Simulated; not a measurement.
# The cost of calculations on In2O3

The system is a crystal of composition In2O3. A relaxation of cell and atoms at the r²SCAN level (20 atoms, 4×4×4 k mesh) took 55 s, on 8 threads of an Intel Xeon Platinum 8488C (Sapphire Rapids).

Starting cell: 20 atoms, space group Pbcn, edges of 7.875, 5.432 and 5.539 Å, angles of 90°, 11.85 Å³ per atom. Relaxations of cell and atoms, computed with an electronic-structure code. Settings: a 4×4×4 k mesh; no spin polarisation.

| Method | Basis | Relaxed volume (Å³/atom) | Gap (eV) | Wall time | Hardware |
| --- | --- | --- | --- | --- | --- |
| PBE | PAW (an earlier set), 420 eV | 12.78 | 0.80 | 37 s | 8 threads, Intel Xeon Platinum 8259CL (Cascade Lake) |
| PBEsol | PAW (an earlier set), 420 eV | 12.33 | 0.93 | 44 s | 8 threads, Intel Xeon Platinum 8259CL (Cascade Lake) |
| r²SCAN | PAW (an earlier set), 500 eV | 12.35 | 1.58 | 55 s | 8 threads, Intel Xeon Platinum 8488C (Sapphire Rapids) |

No ratio to PBE is drawn for r²SCAN, since the runs differ in hardware and settings.

The r²SCAN run was launched with `dft run input.yaml --threads 8 --pin off --max-ram 22528MiB --backend cpu --events-out ev --progress --plain --runs-dir out`.

Times are wall-clock times, each measured once on a shared host, where other jobs can slow it. The program was a development build of December 2026, and later builds may differ in speed. Gaps are read on the k mesh, which can miss the band edges. Results belong to these settings; their convergence is not shown here.
